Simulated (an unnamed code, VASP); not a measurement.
# As3Te: results and run times by method

The system is a crystal of composition As3Te. A relaxation of cell and atoms at the r²SCAN level (4 atoms, 10×10×10 k mesh) took 11 min in VASP, with 1 MPI rank on an Intel Xeon Platinum 8481C (Sapphire Rapids).

Starting cell: 4 atoms, space group Pm-3m, edges of 4.414 Å, angles of 90°, 21.51 Å³ per atom. Relaxation of cell and atoms, run with VASP 6.6.1. Settings: plane waves to 550 eV with PAW (As, Te); a 10×10×10 k mesh; no spin polarisation. r²SCAN took 11 min with 1 MPI rank on an Intel Xeon Platinum 8481C (Sapphire Rapids). Result: relaxed volume 21.24 Å³/atom, no gap.

The time of r²SCAN includes a first relaxation with PBE, which took 60 s.

Starting cell: 4 atoms, space group Pm-3m, edges of 5.412 Å, angles of 90°, 39.63 Å³ per atom. Relaxation of cell and atoms, computed with the unnamed code. Settings: plane waves to 420 eV with PAW; a 10×10×10 k mesh; no spin polarisation; PBE. Result: relaxed volume 40.01 Å³/atom, no gap.

Each step of the r²SCAN run was launched with `mpirun -np 1 vasp_std > vasp.out`.

Each time is the wall time of a single run on a host shared with other jobs, which makes it rough. Results belong to these settings; their convergence is not shown here.
